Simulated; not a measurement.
# What r²SCAN and CCSD(T) cost for C4H5BBrN

C4H5BBrN (SMILES Bn1cccc1Br) has 12 atoms, and is taken here as neutral and with spin multiplicity 1. A run at the CCSD(T)/def2-SVP level (141 basis functions) finished in 71 s, on 2 threads of an Intel Xeon at 2.5 GHz (Skylake/Cascade Lake).

Neighbour distances include: C–Br 1.87 Å, C–N 1.40 to 1.41 Å, C–C 1.37 to 1.44 Å, B–N 1.43 Å. Single points, computed with an electronic-structure code. Each run used 2 threads of an Intel Xeon at 2.5 GHz (Skylake/Cascade Lake).
- MP2 (def2-TZVPP, 304 functions; 15 frozen orbitals): 36 s; energy −2807.22534 hartree, correlation energy −1.21171 hartree
- CCSD(T) (def2-SVP, 141 functions; 15 frozen orbitals): 71 s; energy −2806.51757 hartree, correlation energy −1.07623 hartree

No ratio is drawn from the two times, since the runs differ in settings.

Another geometry was used too. Neighbour distances include: C–Br 1.87 Å, C–N 1.38 to 1.39 Å, C–C 1.36 to 1.42 Å, B–N 1.41 Å. Single point, run with an electronic-structure code. Settings: def2-SVP (141 functions); no search from other starts. r²SCAN-D4 took 5.7 s on 2 threads of an Intel Xeon at 2.5 GHz (Skylake/Cascade Lake). Result: energy −2808.55970 hartree, HOMO–LUMO gap 3.42 eV.

The CCSD(T)/def2-SVP run was launched with `dft run input.yaml --threads 2 --pin off --max-ram 5220MiB --events-out events.jsonl --progress --plain --runs-dir runs`.

Times are wall-clock times, each measured once on a host shared with other jobs, which makes it rough. The times of the program are those of a development build of December 2026. Unless noted, its times include a search for a lower state from other starts. The results hold for the settings shown, and need not be converged.
